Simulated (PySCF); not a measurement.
# Timings for C5H11Al: ωB97X-D and PBE0

C5H11Al (SMILES C[CH2][AlH][CH]1CC1) has 17 atoms, and is taken here as neutral and with spin multiplicity 1. An NMR calculation at the PBE0/pcSseg-1 level (164 basis functions) needed 55 s in PySCF, on 1 thread of an Intel Xeon at 2.5 GHz. Every run below took under five minutes.

Neighbour distances: Al–C 1.94 to 1.97 Å, C–C 1.49 to 1.53 Å, Al–H 1.60 Å, C–H 1.09 to 1.11 Å. NMR calculations, run with PySCF 2.14.0 (with in-house routines). Settings: pcSseg-1 (164 functions); density fitting. Each run used 1 thread of an Intel Xeon at 2.5 GHz.
- PBE0 (continuum solvent, water): 55 s; mean C shielding 182.4 ppm, mean H shielding 30.35 ppm, HOMO–LUMO gap 6.54 eV
- ωB97X-D: 62 s; mean C shielding 182.0 ppm, mean H shielding 30.47 ppm, HOMO–LUMO gap 9.85 eV

No cost ratio is given, since the runs differ in settings.

Times are wall-clock times, each measured once on a shared host, where other jobs can slow it. The results hold for the settings shown, and need not be converged.
